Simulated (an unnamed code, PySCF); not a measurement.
# AlH2ClF: results and run times by method

AlH2ClF has 5 atoms, and is taken here as neutral and with spin multiplicity 2. A run at the full CI/STO-3G level (25 basis functions) finished in 26 s in the unnamed code, on 1 thread of an Arm Neoverse V1. Every run below took under a minute.

Neighbour distances: Al–Cl 2.11 Å, Al–F 1.69 Å, Al–H 1.58 Å. Single points, computed with the unnamed code. Settings: STO-3G (25 functions); unrestricted. Each run used 1 thread of an Arm Neoverse V1.

| Method | Energy (hartree) | Correlation energy (hartree) | Wall time | Notes |
| --- | --- | --- | --- | --- |
| BLYP | −794.20568 | – | 3.3 s |  |
| PBE | −793.86447 | – | 3.3 s |  |
| r²SCAN | −794.25949 | – | 8.1 s |  |
| HF | −792.80533 | – | 0.54 s |  |
| B3LYP | −794.30345 | – | 3.3 s |  |
| HSE06 | −793.96055 | – | 4.2 s |  |
| PBE0 | −793.97665 | – | 3.3 s |  |
| B2PLYP | −793.88236 | – | 5.4 s | 11 frozen orbitals |
| MP2 | −792.84315 | −0.03782 | 1.6 s | 11 frozen orbitals |
| RPA@PBE | −792.94930 | −0.20402 | 5.1 s | 11 frozen orbitals |
| CCSD(T) | −792.87052 | −0.06519 | 1.8 s | 11 frozen orbitals |
| CCSDT | −792.87215 | −0.06682 | 3.3 s | 11 frozen orbitals |
| CCSDT(Q) | −792.87222 | −0.06689 | 3.9 s | 11 frozen orbitals |
| full CI | −792.87219 | – | 26 s | 11 frozen orbitals |

No ratio to PBE is drawn for the higher levels, because of different settings or searches for a lower state. CCSDT(Q) lies 1.70 millihartree below CCSD(T). The T1 diagnostic reaches 0.065, so coupled cluster is less dependable here than usual.

The geometry is the same as above. Single points, run with PySCF 2.14.0. Settings: STO-6G (25 functions); unrestricted.

| Method | Energy (hartree) | Correlation energy (hartree) | Dipole (D) | Notes |
| --- | --- | --- | --- | --- |
| PBE | −800.21289 | – | 2.62 |  |
| r²SCAN | −800.61561 | – | 2.72 |  |
| PBE0 | −800.31173 | – | 3.11 |  |
| B2PLYP | −800.21496 | – | – | 11 frozen orbitals |
| MP2 | −799.14520 | −0.03755 | – | 11 frozen orbitals |
| CISD | −799.16679 | −0.05914 | – | 11 frozen orbitals |
| CCSD(T) | −799.17293 | −0.06528 | – | 11 frozen orbitals |
| CCSDT | −799.17460 | −0.06695 | – | 11 frozen orbitals |

CCSDT lies 1.67 millihartree below CCSD(T). The T1 diagnostic reaches 0.069, so coupled cluster is less dependable here than usual.

The full CI/STO-3G run was launched with `dft run run.yaml --threads 1 --pin off --max-ram 2610MiB --events-out events.jsonl --progress --plain --runs-dir runs`.

Each time is the wall time of a single run on a host shared with other jobs, which makes it rough. The times of the unnamed code are those of a development build of December 2026. Unless noted, its times include a search for a lower state from other starts. The results hold for the settings shown, and need not be converged.
